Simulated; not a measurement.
# Timings for C2HBeN: PBE0 and CCSD(T)

C2HBeN (SMILES [Be][CH][C][N]) has 5 atoms, and is taken here as neutral and with spin multiplicity 3, which need not be its ground state. A run at the CCSD(T)/def2-TZVPP level (126 basis functions) needed 2.0 min, on 1 thread of an Intel Xeon at 2.5 GHz (Skylake/Cascade Lake). Every run below took under five minutes.

Neighbour distances: C–N 1.17 Å, C–C 1.38 Å, Be–C 1.68 Å, C–H 1.09 Å. Single points, computed with an electronic-structure code. Settings: unrestricted. Each one ran with 1 thread of an Intel Xeon at 2.5 GHz (Skylake/Cascade Lake).

| Method | Basis | Energy (hartree) | Correlation energy (hartree) | Dipole (D) | Wall time | Notes |
| --- | --- | --- | --- | --- | --- | --- |
| PBE0 | def2-TZVPD (142 functions) | −146.05031 | – | 3.44 | 13 s | also forces |
| CCSD(T) | def2-TZVPP (126 functions) | −145.92940 | −0.55170 | – | 2.0 min | 3 frozen orbitals |

No ratio is drawn from the two times, since the runs differ in settings. ⟨S²⟩ of the unrestricted determinant reaches 2.17, against 2.00 for a pure spin state.

The CCSD(T)/def2-TZVPP run was launched with `dft run input.yaml --threads 1 --pin off --max-ram 2610MiB --events-out events.jsonl --progress --plain --runs-dir runs`.

Each time is the wall time of a single run on a shared host, where other jobs can slow it. The times of the program are those of a development build of December 2026. Unless noted, its times include a search for a lower state from other starts. Results belong to these settings; their convergence is not shown here.
